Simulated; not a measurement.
# Timings for GeSiH6O3: PBE, CCSD(T) and more

GeSiH6O3 (SMILES O[SiH2][O][GeH2][OH]) has 11 atoms, and is taken here as neutral and with spin multiplicity 1. A run at the CCSD(T)/def2-TZVPP level (267 basis functions) needed 12 s, on one NVIDIA H100 GPU and 2 threads of an AMD EPYC 7R13 (Zen 3). Every run below took under a minute.

Neighbour distances include: Ge–O 1.77 Å, Si–O 1.63 to 1.64 Å, Ge–H 1.53 Å, Si–H 1.48 Å. Single points, computed with an electronic-structure code.

| Method | Basis | Energy (hartree) | Correlation energy (hartree) | HOMO–LUMO gap (eV) | Dipole (D) | Wall time | Hardware | Notes |
| --- | --- | --- | --- | --- | --- | --- | --- | --- |
| PBE-D4 | def2-TZVPP (267 functions) | −2595.32541 | – | 6.64 | 2.10 | 4.0 s | 2 threads, AMD EPYC 7R13 (Zen 3) | also forces |
| r²SCAN-D4 | def2-TZVPP (267 functions) | −2595.89242 | – | 7.45 | 2.16 | 8.0 s | 2 threads, AMD EPYC 7R13 (Zen 3) | also forces |
| B3LYP-D4 | def2-TZVPP (267 functions) | −2596.11982 | – | 8.50 | 2.15 | 9.0 s | 2 threads, AMD EPYC 7R13 (Zen 3) | also forces |
| PBE0-D4 | def2-TZVPP (267 functions) | −2595.41100 | – | 9.02 | – | 6.0 s | 2 threads, AMD EPYC 7R13 (Zen 3) |  |
| ωB97M-V | def2-TZVPP (267 functions) | −2595.82646 | – | 12.96 | 2.19 | 19 s | 2 threads, AMD EPYC 7R13 (Zen 3) | also forces |
| B2PLYP | def2-TZVPP (267 functions) | −2595.40618 | – | – | – | 9.5 s | 2 threads, AMD EPYC 7R13 (Zen 3) | 17 frozen orbitals |
| MP2 | def2-QZVPP (510 functions) | −2594.15015 | −1.42816 | – | – | 8.5 s | 1 × NVIDIA H100 + 2 threads, AMD EPYC 7R13 (Zen 3) | 17 frozen orbitals |
| CCSD(T) | def2-TZVPP (267 functions) | −2593.81712 | −1.15872 | – | – | 12 s | 1 × NVIDIA H100 + 2 threads, AMD EPYC 7R13 (Zen 3) | 17 frozen orbitals |

With matching settings and hardware, r²SCAN-D4/def2-TZVPP took about 2.0 times as long as PBE-D4/def2-TZVPP, and ωB97M-V/def2-TZVPP about 4.8 times. No ratio to PBE-D4/def2-TZVPP is drawn for some of the others, since the runs differ in hardware or settings.

Neighbour distances at the start include: Ge–O 1.79 to 1.80 Å, Si–O 1.68 Å, Ge–H 1.54 to 1.55 Å, Si–H 1.50 Å. Geometry optimisation, run with an electronic-structure code. Settings: def2-TZVP (214 functions). PBE0-D4 took 14 s on one NVIDIA H100 GPU and 2 threads of an AMD EPYC 7R13 (Zen 3). Result: energy −2595.40696 hartree, dipole 2.23 D.

The CCSD(T)/def2-TZVPP run was launched with `dft run in.yaml --threads 2 --pin off --events-out ev --progress --plain --max-ram 32768MiB --backend cuda --devices 0, --max-vram 18GiB`.

Each time is the wall time of a single run on a host shared with other jobs, which makes it rough. Other jobs may have used the GPU too. The program was a development build of December 2026, and later builds may differ in speed. Unless noted, its times include a search for a lower state from other starts. The results hold for the settings shown, and need not be converged.
